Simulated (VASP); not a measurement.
What PBEsol and r²SCAN cost for CoBr

The system is a crystal of composition CoBr. A relaxation of cell and atoms at the r²SCAN level (2 atoms, 9×9×6 k mesh) finished in 11 min in VASP, with 1 MPI rank on an AMD EPYC (Zen 5).

Starting cell: 2 atoms, space group P6/mmm, edges of 3.498, 3.498 and 4.502 Å, angles of 90°, 90° and 120°, 23.85 Å³ per atom. Relaxations of cell and atoms, run with VASP 6.6.1. Further output: populations. Settings: plane waves to 600 eV with PAW (Br, Co); a 9×9×6 k mesh; spin-polarised.

Method  Relaxed volume (Å³/atom)  Gap (eV)  Net moment (μB)  Wall time  Hardware
PBEsol  21.28                     none      2.04             8.9 min    1 MPI rank, Intel Xeon Platinum 8259CL (Cascade Lake)
RPBE    28.67                     none      2.03             11 min     1 MPI rank, Intel Xeon Platinum 8259CL (Cascade Lake)
r²SCAN  23.37                     none      2.06             11 min     1 MPI rank, AMD EPYC (Zen 5)

No ratio to PBEsol is drawn for r²SCAN, since the runs differ in hardware. The cell relaxes to 23.37 Å³ per atom with r²SCAN, against 21.28 with PBEsol. The time of r²SCAN includes a first step with PBE, which took 39 s.

Each step of the r²SCAN run was launched with:
    mpirun -np 1 vasp_std > vasp.out

Each time is the wall time of a single run on a shared host, where other jobs can slow it. Results belong to these settings; their convergence is not shown here.
